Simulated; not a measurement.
# CrO at 2 levels of theory: results, times and hardware

The system is a crystal of composition CrO. A run at the r²SCAN level (4 atoms, 7×7×7 k mesh) needed 18 s, on 1 thread of an Arm Neoverse V2.

Starting cell: 2 atoms, space group Fm-3m, edges of 3.155 Å, angles of 60°, 11.10 Å³ per atom. Relaxation of cell and atoms, computed with an electronic-structure code. Further output: DOS, Bader charges, populations and fields on a grid. Settings: plane waves to 420 eV with PAW; a 9×9×9 k mesh; spin-polarised; symmetry off; started from an earlier run. PBE+U (U = 6.6 eV on Cr) took 9.3 min on 2 threads of an Arm Neoverse V2. Result: relaxed volume 12.54 Å³/atom, gap 1.46 eV, net moment 4.00 μB.

Another cell: 4 atoms, space group Fm-3m, edges of 5.327 Å, angles of 33.6°, 10.29 Å³ per atom. Single point with forces and stress, run with an electronic-structure code. Settings: plane waves to 500 eV with PAW; a 7×7×7 k mesh; spin-polarised. r²SCAN took 18 s on 1 thread of an Arm Neoverse V2. Result: no gap, pressure 2.1 GPa, net moment 7.84 μB.

The r²SCAN run was launched with `dft run input.yaml --threads 1 --pin off --max-ram 2560MiB --backend cpu --events-out ev --progress --plain --runs-dir out`.

Each time is the wall time of a single run on a shared host, where other jobs can slow it. The program was a development build of December 2026, and later builds may differ in speed. With spin, its times can include a search for a lower state. Gaps are read on the k mesh, which can miss the band edges. Results belong to these settings; their convergence is not shown here.
